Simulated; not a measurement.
# The cost of calculations on Sn5

Sn5 has 5 atoms, and is taken here with a charge of −1 and with spin multiplicity 2. A run at the PBE0-D4/def2-TZVPD level (280 basis functions) finished in 24 s, on 4 threads of an Arm Neoverse V2.

Neighbour distances: Sn–Sn 2.85 Å. Single points, run with an electronic-structure code. Settings: def2-TZVPD (280 functions); unrestricted; no search from other starts; core potential. Each run used 4 threads of an Arm Neoverse V2.

| Method | Energy (hartree) | Wall time | Notes |
| --- | --- | --- | --- |
| PBE-D4 | −1071.77817 | 8.5 s | started from an earlier run |
| r²SCAN-D4 | −1072.16125 | 21 s | started from an earlier run |
| PBE0-D4 | −1071.79961 | 24 s |  |

No ratio to PBE-D4 is drawn for r²SCAN-D4 or PBE0-D4, because of different settings or a start from an earlier run. The highest filled level lies above zero in at least one run, where the extra charge is then held only by the finite basis.

The PBE0-D4 run was launched with `dft run in.yaml --threads 4 --pin off --events-out ev --progress --plain --max-ram 4787MiB`.

Times are wall-clock times, each measured once on a shared host, where other jobs can slow it. The program was a development build of December 2026, and later builds may differ in speed. The results hold for the settings shown, and need not be converged.
